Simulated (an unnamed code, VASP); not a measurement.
AgC2 at 2 levels of theory: results, times and hardware

The system is a crystal of composition AgC2. A run at the r²SCAN level (6 atoms, 12×12×2 k mesh) needed 5.6 min in VASP, with 1 MPI rank on an Intel Xeon.

Starting cell: 6 atoms, space group P6_3/mmc, edges of 2.554, 2.554 and 14.487 Å, angles of 90°, 90° and 120°, 13.64 Å³ per atom. Relaxation of cell and atoms, computed with the unnamed code. Settings: plane waves to 420 eV with PAW; a 6×6×2 k mesh; no spin polarisation; PBE. Result: relaxed volume 15.60 Å³/atom, no gap.

Another cell: 6 atoms, space group P6_3/mmc, edges of 2.556, 2.556 and 16.617 Å, angles of 90°, 90° and 120°, 15.67 Å³ per atom. Single point with forces, stress and fields on a grid, computed with VASP 6.6.1. Settings: plane waves to 660 eV with PAW (Ag, C); a 12×12×2 k mesh; no spin polarisation. r²SCAN took 5.6 min with 1 MPI rank on an Intel Xeon. Result: no gap, pressure −2.8 GPa.

The time of r²SCAN includes a first step with PBE, which took 82 s.

Each step of the r²SCAN run was launched with:
    mpirun -np 1 vasp_std > vasp.out

Each time is the wall time of a single run on a host shared with other jobs, which makes it rough. The unnamed code was a development build of December 2026. The 6×6×2 mesh is coarse, and a denser one would cost more. The results hold for the settings shown, and need not be converged.
